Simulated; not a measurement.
# C4H7F3 at 2 levels of theory: results, times and hardware

C4H7F3 has 14 atoms, and is taken here with a charge of +1 and with spin multiplicity 2. A run at the LC-ωPBE/x2c-TZVPPall level (315 basis functions) took 25 s, on 4 threads of an Arm Neoverse V2.

Neighbour distances: C–F 1.36 to 1.39 Å, C–C 1.51 to 1.52 Å, C–H 1.09 to 1.10 Å. Single point, run with an electronic-structure code. Settings: x2c-TZVPPall (315 functions); unrestricted. LC-ωPBE took 25 s on 4 threads of an Arm Neoverse V2. Result: energy −455.99941 hartree.

Another geometry was used too. Neighbour distances: C–F 1.56 to 1.64 Å, C–C 1.47 to 1.54 Å, C–H 0.97 to 1.21 Å. The geometry need not be a minimum. Single point, run with an electronic-structure code. Settings: pcseg-2 (308 functions); unrestricted. BHLYP-D3(BJ) took 22 s on 4 threads of an Arm Neoverse V2. Result: energy −455.58332 hartree.

The LC-ωPBE/x2c-TZVPPall run was launched with `dft run in.yaml --threads 4 --pin off --events-out ev --progress --plain --max-ram 11315MiB`.

Times are wall-clock times, each measured once on a host shared with other jobs, which makes it rough. The times of the program are those of a development build of December 2026. Unless noted, its times include a search for a lower state from other starts. The results hold for the settings shown, and need not be converged.
